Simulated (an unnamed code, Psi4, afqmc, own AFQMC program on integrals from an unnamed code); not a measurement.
# The cost of calculations on C2H4N

C2H4N has 7 atoms, and is taken here as neutral and with spin multiplicity 2.

Neighbour distances: C–N 1.31 Å, C–H 1.09 to 1.11 Å. Single points, computed with the unnamed code. Settings: unrestricted.

| Method | Basis | Energy (hartree) | Correlation energy (hartree) | Wall time | Hardware | Notes |
| --- | --- | --- | --- | --- | --- | --- |
| PBE | def2-TZVP (117 functions) | −133.16974 | – | 1.8 s | 1 thread, AMD EPYC 7R13 (Zen 3) |  |
| r²SCAN | def2-TZVP (117 functions) | −133.26437 | – | 3.3 s | 1 thread, AMD EPYC 7R13 (Zen 3) |  |
| B3LYP | def2-TZVP (117 functions) | −133.34859 | – | 2.1 s | 1 thread, AMD EPYC 7R13 (Zen 3) |  |
| PBE0 | def2-TZVP (117 functions) | −133.17947 | – | 2.2 s | 1 thread, AMD EPYC 7R13 (Zen 3) |  |
| ωB97M-V | def2-TZVP (117 functions) | −133.27550 | – | 6.5 s | 1 thread, AMD EPYC 7R13 (Zen 3) |  |
| B2PLYP | def2-TZVP (117 functions) | −133.21941 | – | 3.0 s | 1 thread, AMD EPYC 7R13 (Zen 3) | 3 frozen orbitals |
| CCSD(T) | def2-TZVPP (149 functions) | −133.05714 | −0.54784 | 4.1 s | 1 × NVIDIA H100 + 1 thread, AMD EPYC 7R13 (Zen 3) | 3 frozen orbitals |
| CCSD(T) | def2-QZVPP (291 functions) | −133.09346 | −0.57810 | 15 s | 1 × NVIDIA H100 + 1 thread, AMD EPYC 7R13 (Zen 3) | 3 frozen orbitals |

No ratio to PBE/def2-TZVP is drawn for the higher levels, because of different hardware or settings or searches for a lower state. ⟨S²⟩ of the unrestricted determinant reaches 0.96, against 0.75 for a pure spin state.

The geometry is the same as above. Single point, computed with afqmc (an in-house AFQMC program). Settings: def2-TZVP (117 functions); unrestricted; 17 correlated electrons; integrals made beforehand. AFQMC/CISD (phaseless, with the CISD trial state; statistical error 0.33 millihartree) result: energy −133.04788 hartree.

Neighbour distances at the start: C–N 1.25 to 1.44 Å, C–H 1.08 to 1.10 Å. Geometry optimisation, computed with the unnamed code. Settings: def2-SVP (62 functions); unrestricted. PBE0 took 13 s on one NVIDIA H100 GPU and 1 thread of an AMD EPYC 7R13 (Zen 3). Result: energy −133.03198 hartree, dipole 1.44 D.

Another geometry was used too. Neighbour distances: C–N 1.29 Å, C–H 1.08 to 1.09 Å. Single points, run with Psi4 1.11. Settings: unrestricted.

| Method | Basis | Energy (hartree) | Dipole (D) | Notes |
| --- | --- | --- | --- | --- |
| SVWN5 | 6-31G (35 functions) | −132.05140 | 1.12 | also forces |
| CAM-B3LYP | pcseg-2 (146 functions) | −133.26802 | 1.16 |  |

The AFQMC/CISD/def2-TZVP run was launched with `afqmc ham --method phaseless --trial cisd --walkers 1000 --populations 20 --least-time 60 --time-step 0.005 --steps-per-block 50 --equilibration-blocks 28 --max-blocks 4000 --target-error 0.00024 --factor-cut 1e-05 --start spin_pure --seed 7745 --release-times 0.24,0.51,0.99,1.5 --release-step 0.03 --release-every 4 --taylor-order 6`.

Each time is the wall time of a single run on a host shared with other jobs, which makes it rough. Other jobs may have used the GPU too. The times of the unnamed code are those of a development build of December 2026. Unless noted, its times include a search for a lower state from other starts. Results belong to these settings; their convergence is not shown here.
